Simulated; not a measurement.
# V2MoRu: results and run times by method

The system is a crystal of composition V2MoRu. A relaxation of cell and atoms at the r²SCAN level (4 atoms, 14×14×14 k mesh) took 1.7 min, on 1 thread of an Arm Neoverse V1. Every run below took under five minutes.

Starting cell: 4 atoms, space group Fm-3m, edges of 4.275 Å, angles of 60°, 13.81 Å³ per atom. Relaxations of cell and atoms, run with an electronic-structure code. Settings: a 14×14×14 k mesh; no spin polarisation. Each run used 1 thread of an Arm Neoverse V1.
- PBE (plane waves to 420 eV with PAW): 41 s; relaxed volume 13.97 Å³/atom, no gap
- r²SCAN (plane waves to 500 eV with PAW): 1.7 min; relaxed volume 13.76 Å³/atom, no gap

No cost ratio is given, since the runs differ in settings.

The r²SCAN run was launched with `dft run input.yaml --threads 1 --pin off --max-ram 2560MiB --backend cpu --events-out ev --progress --plain --runs-dir out`.

Times are wall-clock times, each measured once on a host shared with other jobs, which makes it rough. The times of the program are those of a development build of December 2026. The results hold for the settings shown, and need not be converged.
